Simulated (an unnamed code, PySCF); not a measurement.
# The cost of calculations on C4H4BFO

C4H4BFO (SMILES Bc1ccc(F)o1) has 11 atoms, and is taken here as neutral and with spin multiplicity 1. A run at the CCSD(T)/def2-SVP level (118 basis functions) needed 47 s in the unnamed code, on 2 threads of an Intel Xeon at 2.5 GHz (Skylake/Cascade Lake).

Neighbour distances include: C–F 1.31 Å, C–O 1.32 to 1.41 Å, C–C 1.39 to 1.42 Å, B–C 1.51 Å. Single points, computed with the unnamed code. Hardware for each run: 2 threads of an Intel Xeon at 2.5 GHz (Skylake/Cascade Lake).

| Method | Basis | Energy (hartree) | Correlation energy (hartree) | HOMO–LUMO gap (eV) | Dipole (D) | Wall time | Notes |
| --- | --- | --- | --- | --- | --- | --- | --- |
| PBE0 | def2-SVPD (178 functions) | −354.06992 | – | 5.21 | 2.37 | 16 s | also forces |
| MP2 | def2-TZVPP (273 functions) | −354.07833 | −1.19913 | – | – | 35 s | 7 frozen orbitals |
| CCSD(T) | def2-SVP (118 functions) | −353.49863 | −1.03221 | – | – | 47 s | 7 frozen orbitals |

No ratio to PBE0/def2-SVPD is drawn for MP2/def2-TZVPP or CCSD(T)/def2-SVP, since the runs differ in settings.

Another geometry was used too. Neighbour distances include: C–F 1.30 Å, C–O 1.31 to 1.39 Å, C–C 1.37 to 1.41 Å, B–C 1.51 Å. NMR calculations, run with PySCF 2.14.0 (with in-house routines). Settings: pcSseg-1 (139 functions); density fitting. Each one ran with 1 thread of an Arm Neoverse V2.

| Method | Mean C shielding (ppm) | Mean H shielding (ppm) | HOMO–LUMO gap (eV) |
| --- | --- | --- | --- |
| KT3 | 49.3 | 25.15 | 3.52 |
| B3LYP | 34.2 | 25.01 | 4.91 |

Another geometry was used too. Neighbour distances include: C–F 1.33 Å, C–O 1.32 to 1.38 Å, C–C 1.37 to 1.41 Å, B–C 1.52 Å. Single point, run with the unnamed code. Settings: def2-SVP (118 functions); no search from other starts. r²SCAN-D4 took 2.8 s on 2 threads of an Intel Xeon at 2.7 GHz. Result: energy −354.25363 hartree.

The CCSD(T)/def2-SVP run was launched with `dft run input.yaml --threads 2 --pin off --max-ram 5220MiB --events-out events.jsonl --progress --plain --runs-dir runs`.

Times are wall-clock times, each measured once on a shared host, where other jobs can slow it. The unnamed code was a development build of December 2026, and later builds may differ in speed. Unless noted, its times include a search for a lower state from other starts. Results belong to these settings; their convergence is not shown here.
